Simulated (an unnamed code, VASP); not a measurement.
The cost of calculations on Li8Nb8HO24

The system is a supercell of composition Li8Nb8HO24 with a charge of −1 per cell. A run at the HSE06 level (41 atoms, 1×1×1 shifted k mesh) took 2.5 min in the unnamed code, on 8 threads of an Arm Neoverse V2, building on an earlier run.

Cell: 41 atoms, edges of 5.550, 11.101 and 11.101 Å, angles of 55.7°, 10.63 Å³ per atom. Single points with forces, computed with the unnamed code. Settings: a 1×1×1 shifted k mesh; spin-polarised; total moment held. Each run used 8 threads of an Arm Neoverse V2.

Method  Basis                         Gap (eV)  Largest force (eV/Å)  Net moment (μB)  Wall time  Notes
PBE     PAW (an earlier set), 550 eV  0.21      0.019                 2.00             10 s
r²SCAN  PAW (an earlier set), 500 eV  0.27      0.421                 2.00             19 s
HSE06   PAW (an earlier set), 420 eV  0.77      0.578                 2.00             2.5 min    started from an earlier run; also populations, field gradients and analysis of states

No ratio to PBE is drawn for r²SCAN or HSE06, since the runs differ in settings. At one k point in this cell, the results of HSE06 may be off.

Cell: 41 atoms, edges of 5.550, 11.101 and 11.101 Å, angles of 55.7°, 10.63 Å³ per atom. Its atoms' positions may differ from those above. Single points with forces and stress, run with VASP 6.6.1. Settings: plane waves to 650 eV with PAW (H, Li_sv, Nb_sv, O); a 1×1×1 k mesh; no spin polarisation.

Method  Largest force (eV/Å)  Hardware                                             Notes
PBE     0.054                 1 MPI rank, Intel Xeon
PBE0    0.675                 1 × NVIDIA H100 + 1 MPI rank, AMD EPYC 7R13 (Zen 3)  PRECFOCK = Fast

The HSE06 run was launched with:
    dft run input.yaml --threads 8 --pin off --max-ram 19783MiB --backend cpu --events-out ev --progress --plain --runs-dir out

Each time is the wall time of a single run on a host shared with other jobs, which makes it rough. The unnamed code was a development build of December 2026, and later builds may differ in speed. With spin, its times can include a search for a lower state. Gaps lie between the cell's highest filled and lowest empty level on the k mesh. The 1×1×1 mesh is coarse, and a denser one would cost more. Results belong to these settings; their convergence is not shown here.
